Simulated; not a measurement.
# How long does r²SCAN take for GaAlGeHO?

GaAlGeHO has 5 atoms, and is taken here with a charge of −1 and with spin multiplicity 1. A run at the r²SCAN-D4/def2-SVPD level (131 basis functions) finished in 6.0 s, on 2 threads of an Arm Neoverse N1.

Neighbour distances: Ga–Ge 2.63 Å, Al–Ge 2.63 Å, Ga–O 1.91 Å, Al–O 1.70 Å. No bond of normal length joins GaAlGeO and H, which come within 1.94 Å. Single points, computed with an electronic-structure code. Each one ran with 2 threads of an Arm Neoverse N1.
- r²SCAN-D4 (def2-SVPD, 131 functions; no search from other starts): 6.0 s; energy −4319.48806 hartree, HOMO–LUMO gap 1.45 eV
- HF (STO-3G, 51 functions): 3.9 s; energy −4265.82992 hartree

No cost ratio is given, since the runs differ in settings. The highest filled level lies above zero in at least one run, where the extra charge is then held only by the finite basis.

The r²SCAN-D4/def2-SVPD run was launched with `dft run input.yaml --threads 2 --pin off --max-ram 4350MiB --events-out events.jsonl --progress --plain --runs-dir runs`.

Times are wall-clock times, each measured once on a shared host, where other jobs can slow it. The program was a development build of December 2026, and later builds may differ in speed. Unless noted, its times include a search for a lower state from other starts. The results hold for the settings shown, and need not be converged.
